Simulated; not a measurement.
# Timings for BaSi: PBE, HSE06 and more

The system is a crystal of composition BaSi. A run at the HSE06 level (2 atoms, 6×6×6 k mesh) took 37 s, on 2 threads of an Arm Neoverse V1.

Cell: 2 atoms, space group Pm-3m, edges of 3.995 Å, angles of 90°, 31.88 Å³ per atom. Single points with forces and stress, run with an electronic-structure code. Settings: no spin polarisation. Hardware for each run: 2 threads of an Arm Neoverse V1.
- PBE (plane waves to 420 eV with PAW; 8×8×8 mesh): 1.2 s; no gap, pressure 0.0 GPa
- r²SCAN (plane waves to 500 eV with PAW; 8×8×8 mesh; also populations and fields on a grid): 3.2 s; no gap, pressure 0.4 GPa
- HSE06 (plane waves to 420 eV with PAW; 6×6×6 mesh; also populations and fields on a grid): 37 s; no gap, pressure −0.4 GPa

No ratio to PBE is drawn for r²SCAN or HSE06, since the runs differ in settings.

The HSE06 run was launched with `dft run input.yaml --threads 2 --pin off --max-ram 2662MiB --backend cpu --events-out ev --progress --plain --runs-dir out`.

Each time is the wall time of a single run on a host shared with other jobs, which makes it rough. The program was a development build of December 2026, and later builds may differ in speed. Results belong to these settings; their convergence is not shown here.
